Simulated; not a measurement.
# C2OS: results and run times by method

C2OS has 4 atoms, and is taken here with a charge of −1 and with spin multiplicity 2. A run at the PBE0/def2-TZVPD level (160 basis functions) needed 4.2 s, on 1 thread of an Intel Xeon Platinum 8488C (Sapphire Rapids). Every run below took under ten seconds.

Neighbour distances: C–S 1.59 Å, C–O 1.18 Å, C–C 1.29 Å. Single point, computed with an electronic-structure code. Settings: def2-TZVPD (160 functions); unrestricted; no search from other starts. PBE0 took 4.2 s on 1 thread of an Intel Xeon Platinum 8488C (Sapphire Rapids). Result: energy −549.37980 hartree.

Another geometry was used too. Neighbour distances: C–S 1.57 Å, C–O 1.17 Å, C–C 1.29 Å. Single point, run with an electronic-structure code. Settings: x2c-TZVPPall (135 functions); unrestricted. revPBE took 4.7 s on 2 threads of an Arm Neoverse V1. Result: energy −550.75143 hartree.

The PBE0/def2-TZVPD run was launched with `dft run input.yaml --threads 1 --pin off --max-ram 2610MiB --events-out events.jsonl --progress --plain --runs-dir runs`.

Times are wall-clock times, each measured once on a shared host, where other jobs can slow it. The program was a development build of December 2026, and later builds may differ in speed. Unless noted, its times include a search for a lower state from other starts. The results hold for the settings shown, and need not be converged.
